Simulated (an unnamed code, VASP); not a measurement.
# How long does r²SCAN take for LuBiF6?

The system is a crystal of composition LuBiF6. A relaxation of cell and atoms at the r²SCAN+rVV10 level (8 atoms, 6×6×6 k mesh) took 36 s in the unnamed code, on 4 threads of an Arm Neoverse V1.

Starting cell: 8 atoms, space group R-3m, edges of 4.760 Å, angles of 90.4°, 13.48 Å³ per atom. Relaxation of cell and atoms, run with the unnamed code. Settings: plane waves to 500 eV with PAW; a 6×6×6 k mesh; no spin polarisation. r²SCAN+rVV10 took 36 s on 4 threads of an Arm Neoverse V1. Result: relaxed volume 13.27 Å³/atom, gap 4.48 eV.

The cell is the same as at the start above. Single point with forces and stress, computed with VASP 6.6.1. Settings: plane waves to 600 eV with PAW (Bi_d, F, Lu); a 4×4×4 k mesh; no spin polarisation; PBEsol. Result: gap 3.98 eV, pressure 0.1 GPa, largest force 0.029 eV/Å.

The r²SCAN+rVV10 run was launched with `dft run input.yaml --threads 4 --pin off --max-ram 4608MiB --backend cpu --events-out ev --progress --plain --runs-dir out`.

Each time is the wall time of a single run on a shared host, where other jobs can slow it. The unnamed code was a development build of December 2026, and later builds may differ in speed. Gaps are read on the k mesh, which can miss the band edges. The results hold for the settings shown, and need not be converged.
